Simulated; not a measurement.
# How long does CCSD(T) take for C2H4AlGe?

C2H4AlGe (SMILES [CH2]1[CH]2[AlH][Ge]12) has 8 atoms, and is taken here as neutral and with spin multiplicity 2. A run at the CCSD(T)/def2-SVP level (98 basis functions) took 47 s, on 2 threads of an Intel Xeon at 2.5 GHz (Skylake/Cascade Lake). Every run below took under a minute.

Neighbour distances include: Al–Ge 2.50 Å, Ge–C 2.18 to 2.39 Å, Al–C 1.94 Å, C–C 1.44 Å. Single points, computed with an electronic-structure code. Settings: unrestricted. Each run used 2 threads of an Intel Xeon at 2.5 GHz (Skylake/Cascade Lake).

| Method | Basis | Energy (hartree) | Correlation energy (hartree) | Dipole (D) | Wall time | Notes |
| --- | --- | --- | --- | --- | --- | --- |
| PBE0 | def2-TZVPD (207 functions) | −2397.54031 | – | 0.55 | 26 s | also forces |
| MP2 | def2-TZVPP (208 functions) | −2395.93734 | −0.63566 | – | 41 s | 16 frozen orbitals |
| CCSD(T) | def2-SVP (98 functions) | −2395.46106 | −0.59555 | – | 47 s | 16 frozen orbitals |

No ratio to PBE0/def2-TZVPD is drawn for MP2/def2-TZVPP or CCSD(T)/def2-SVP, since the runs differ in settings.

Another geometry was used too. Neighbour distances include: Al–Ge 2.44 Å, Ge–C 2.08 to 2.40 Å, Al–C 1.97 Å, C–C 1.45 Å. Single point, computed with an electronic-structure code. Settings: def2-SVP (98 functions); unrestricted; no search from other starts. r²SCAN-D4 took 6.3 s on 2 threads of an Intel Xeon at 2.5 GHz (Skylake/Cascade Lake). Result: energy −2397.49702 hartree.

The CCSD(T)/def2-SVP run was launched with `dft run input.yaml --threads 2 --pin off --max-ram 4350MiB --events-out events.jsonl --progress --plain --runs-dir runs`.

Times are wall-clock times, each measured once on a host shared with other jobs, which makes it rough. The program was a development build of December 2026, and later builds may differ in speed. Unless noted, its times include a search for a lower state from other starts. The results hold for the settings shown, and need not be converged.
